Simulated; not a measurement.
# What r²SCAN and CCSD(T) cost for C5H9NOS

C5H9NOS (SMILES CNC(=S)CC(C)=O) has 17 atoms, and is taken here as neutral and with spin multiplicity 1. A run at the CCSD(T)/def2-SVP level (161 basis functions) needed 58 s, on 4 threads of an Arm Neoverse V2. Every run below took under a minute.

Neighbour distances include: C–S 1.66 Å, C–O 1.22 Å, C–N 1.34 to 1.44 Å, C–C 1.50 to 1.52 Å. Single points, computed with an electronic-structure code. Each one ran with 4 threads of an Arm Neoverse V2.
- MP2 (def2-TZVPP, 385 functions; 12 frozen orbitals): 12 s; energy −723.00337 hartree, correlation energy −1.44243 hartree
- CCSD(T) (def2-SVP, 161 functions; 12 frozen orbitals): 58 s; energy −722.33020 hartree, correlation energy −1.27352 hartree

No cost ratio is given, since the runs differ in settings.

Another geometry was used too. Neighbour distances include: C–S 1.64 Å, C–O 1.21 Å, C–N 1.33 to 1.44 Å, C–C 1.50 to 1.52 Å. Single point, computed with an electronic-structure code. Settings: def2-SVP (161 functions); no search from other starts. r²SCAN-D4 took 2.5 s on 4 threads of an Arm Neoverse V2. Result: energy −723.55060 hartree.

The CCSD(T)/def2-SVP run was launched with `dft run input.yaml --threads 4 --pin off --max-ram 7830MiB --events-out events.jsonl --progress --plain --runs-dir runs`.

Times are wall-clock times, each measured once on a shared host, where other jobs can slow it. The program was a development build of December 2026, and later builds may differ in speed. Unless noted, its times include a search for a lower state from other starts. Results belong to these settings; their convergence is not shown here.
